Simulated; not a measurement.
# How long does CCSD(T) take for NaSiH3S?

NaSiH3S has 6 atoms, and is taken here as neutral and with spin multiplicity 1. A run at the CCSD(T)/def2-TZVPP level (158 basis functions) took 37 s, on 2 threads of an Arm Neoverse N1. Every run below took under a minute.

Neighbour distances include: Si–S 2.33 Å, Na–S 2.65 Å, Na–Si 2.84 Å, S–H 1.34 Å. Single points, computed with an electronic-structure code. Settings: def2-TZVPP (158 functions). Each run used 2 threads of an Arm Neoverse N1.

| Method | Energy (hartree) | Correlation energy (hartree) | HOMO–LUMO gap (eV) | Wall time | Notes |
| --- | --- | --- | --- | --- | --- |
| PBE-D4 | −851.38664 | – | – | 2.9 s |  |
| r²SCAN-D4 | −851.73861 | – | – | 7.0 s |  |
| B3LYP-D4 | −851.88615 | – | – | 4.6 s |  |
| PBE0-D4 | −851.46196 | – | 3.60 | 4.4 s |  |
| ωB97M-V | −851.75753 | – | – | 17 s |  |
| CCSD(T) | −850.64834 | −0.54880 | – | 37 s | 11 frozen orbitals |

On like hardware and at like settings, r²SCAN-D4 took about 2.5 times as long as PBE-D4, ωB97M-V about 5.8 times and CCSD(T) about 13 times.

The CCSD(T) run was launched with `dft run in.yaml --threads 2 --pin off --events-out ev --progress --plain --max-ram 4352MiB`.

Times are wall-clock times, each measured once on a shared host, where other jobs can slow it. The times of the program are those of a development build of December 2026. Unless noted, its times include a search for a lower state from other starts. Results belong to these settings; their convergence is not shown here.
